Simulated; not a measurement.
# The cost of calculations on CHAlGa

CHAlGa has 4 atoms, and is taken here with a charge of +1 and with spin multiplicity 3, which need not be its ground state. A run at the CCSDT(Q)/cc-pVTZ level (121 basis functions) finished in 27 s, on one NVIDIA H100 GPU and 2 threads of an AMD EPYC 7R13 (Zen 3). Every run below took under a minute.

Neighbour distances: Ga–C 1.91 Å, Al–C 1.86 Å, C–H 1.10 Å. Single points, computed with an electronic-structure code.

| Method | Basis | Energy (hartree) | Correlation energy (hartree) | Wall time | Hardware | Notes |
| --- | --- | --- | --- | --- | --- | --- |
| PBE | cc-pVTZ (121 functions) | −2205.19960 | – | 4.8 s | 1 × NVIDIA H100 + 2 threads, AMD EPYC 7R13 (Zen 3) | unrestricted |
| B97M-V | cc-pVTZ (121 functions) | −2205.25347 | – | 7.5 s | 1 × NVIDIA H100 + 2 threads, AMD EPYC 7R13 (Zen 3) | unrestricted |
| r²SCAN | cc-pVTZ (121 functions) | −2205.61269 | – | 7.5 s | 1 × NVIDIA H100 + 2 threads, AMD EPYC 7R13 (Zen 3) | unrestricted; also forces |
| HF | cc-pVTZ (121 functions) | −2203.35566 | – | 22 s | 1 thread, AMD EPYC 7R13 (Zen 3) | unrestricted |
| B3LYP | cc-pVTZ (121 functions) | −2205.75290 | – | 3.5 s | 1 × NVIDIA H100 + 2 threads, AMD EPYC 7R13 (Zen 3) | unrestricted |
| PBE0 | cc-pVTZ (121 functions) | −2205.26124 | – | 3.4 s | 1 × NVIDIA H100 + 2 threads, AMD EPYC 7R13 (Zen 3) | unrestricted; also forces |
| ωB97M-V | cc-pVTZ (121 functions) | −2205.54299 | – | 7.0 s | 1 × NVIDIA H100 + 2 threads, AMD EPYC 7R13 (Zen 3) | unrestricted; also forces |
| B2PLYP | cc-pVTZ (121 functions) | −2205.11394 | – | 5.5 s | 1 × NVIDIA H100 + 2 threads, AMD EPYC 7R13 (Zen 3) | 20 frozen orbitals; unrestricted |
| MP2 | cc-pVDZ (64 functions) | −2203.43909 | −0.18548 | 15 s | 1 thread, AMD EPYC 7B13 (Zen 3) | 20 frozen orbitals; restricted open-shell; also forces |
| RPA@PBE | cc-pVTZ (121 functions) | −2203.74900 | −0.43294 | 6.0 s | 1 × NVIDIA H100 + 2 threads, AMD EPYC 7R13 (Zen 3) | 20 frozen orbitals; unrestricted |
| SC-NEVPT2(10,10) | cc-pVDZ (64 functions) | −2203.44406 | – | 27 s | 1 thread, AMD EPYC 7B13 (Zen 3) | frozen core; restricted open-shell |
| CCSD(T) | cc-pVTZ (121 functions) | −2203.61369 | −0.27005 | 13 s | 1 × NVIDIA H100 + 2 threads, AMD EPYC 7R13 (Zen 3) | 20 frozen orbitals; restricted open-shell; also forces |
| CCSDT(Q) | cc-pVTZ (121 functions) | −2203.61582 | −0.26014 | 27 s | 1 × NVIDIA H100 + 2 threads, AMD EPYC 7R13 (Zen 3) | 20 frozen orbitals; unrestricted |

No ratio to PBE/cc-pVTZ is drawn for the higher levels, because of different hardware or settings or searches for a lower state. ⟨S²⟩ of the unrestricted determinant reaches 2.20, against 2.00 for a pure spin state. The T1 diagnostic reaches 0.083, so coupled cluster is less dependable here than usual.

The CCSDT(Q)/cc-pVTZ run was launched with `dft run in.yaml --threads 2 --pin off --events-out ev --progress --plain --max-ram 24576MiB --backend cuda --devices 0, --max-vram 18GiB`.

Times are wall-clock times, each measured once on a host shared with other jobs, which makes it rough. Other jobs may have used the GPU too. The times of the program are those of a development build of December 2026. Unless noted, its times include a search for a lower state from other starts. Results belong to these settings; their convergence is not shown here.
